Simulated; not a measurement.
# CH3Mg at 6 levels of theory: results, times and hardware

CH3Mg has 5 atoms, and is taken here with a charge of +1 and with spin multiplicity 1. A run at the CCSD(T)/def2-TZVPP level (105 basis functions) needed 5.5 s, on 2 threads of an Arm Neoverse V2.

Neighbour distances: Mg–C 2.12 Å, C–H 1.11 Å, H–H 0.76 Å. No bond of normal length joins CHMg and H2, which come within 2.26 Å. Single points, computed with an electronic-structure code. Settings: def2-TZVPP (105 functions). Each run used 2 threads of an Arm Neoverse V2.
- PBE-D4: 0.85 s; energy −239.33817 hartree
- r²SCAN-D4: 1.6 s; energy −239.46217 hartree
- B3LYP-D4: 0.80 s; energy −239.55462 hartree
- PBE0-D4: 0.75 s; energy −239.35851 hartree, HOMO–LUMO gap 2.70 eV
- ωB97M-V: 3.2 s; energy −239.48278 hartree
- CCSD(T) (2 frozen orbitals): 5.5 s; energy −239.18096 hartree, correlation energy −0.38907 hartree

With matching settings and hardware, ωB97M-V took about 1.9 times as long as r²SCAN-D4, and CCSD(T) about 3.3 times. No ratio to r²SCAN-D4 is drawn for B3LYP-D4 or PBE0-D4, because of a very short run.

The CCSD(T) run was launched with `dft run in.yaml --threads 2 --pin off --events-out ev --progress --plain --max-ram 4352MiB`.

Each time is the wall time of a single run on a host shared with other jobs, which makes it rough. The program was a development build of December 2026, and later builds may differ in speed. Unless noted, its times include a search for a lower state from other starts. The results hold for the settings shown, and need not be converged.
